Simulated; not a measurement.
ZnGa2S4: results and run times by method

The system is a crystal of composition ZnGa2S4. A run at the HSE06 level (7 atoms, 4×4×4 k mesh) finished in 8.4 min, on 4 threads of an Intel Xeon at 2.5 GHz (Skylake/Cascade Lake). Every run below took under ten minutes.

Cell: 7 atoms, space group R-3m, edges of 12.320 Å, angles of 17.1°, 20.14 Å³ per atom. Single points with forces, stress and bands on a path, computed with an electronic-structure code. Settings: no spin polarisation. Each one ran with 4 threads of an Intel Xeon at 2.5 GHz (Skylake/Cascade Lake).

Method  Basis        k mesh  Gap (eV)  Pressure (GPa)  Largest force (eV/Å)  Wall time  Notes
PBE     PAW, 420 eV  8×8×8   1.07      3.2             0.220                 19 s
r²SCAN  PAW, 500 eV  8×8×8   1.59      0.9             0.031                 30 s
HSE06   PAW, 420 eV  4×4×4   2.19      1.6             0.070                 8.4 min    also fields on a grid
PBE0    PAW, 420 eV  4×4×4   2.89      1.4             0.087                 6.8 min

No ratio to PBE is drawn for r²SCAN, HSE06 or PBE0, since the runs differ in settings.

Starting cell: 7 atoms, space group R-3m, edges of 12.266 Å, angles of 17.2°, 20.13 Å³ per atom. Relaxation of cell and atoms, run with an electronic-structure code. Further output: fields on a grid. Settings: plane waves to 500 eV with PAW; an 8×8×8 k mesh; no spin polarisation. r²SCAN+rVV10 took 4.0 min on 4 threads of an Intel Xeon at 2.5 GHz (Skylake/Cascade Lake). Result: relaxed volume 20.14 Å³/atom, gap 1.56 eV.

The HSE06 run was launched with:
    dft run input.yaml --threads 4 --pin off --max-ram 5529MiB --backend cpu --events-out ev --progress --plain --runs-dir out

Times are wall-clock times, each measured once on a shared host, where other jobs can slow it. The times of the program are those of a development build of December 2026. Gaps are read on the k mesh, which can miss the band edges. The results hold for the settings shown, and need not be converged.
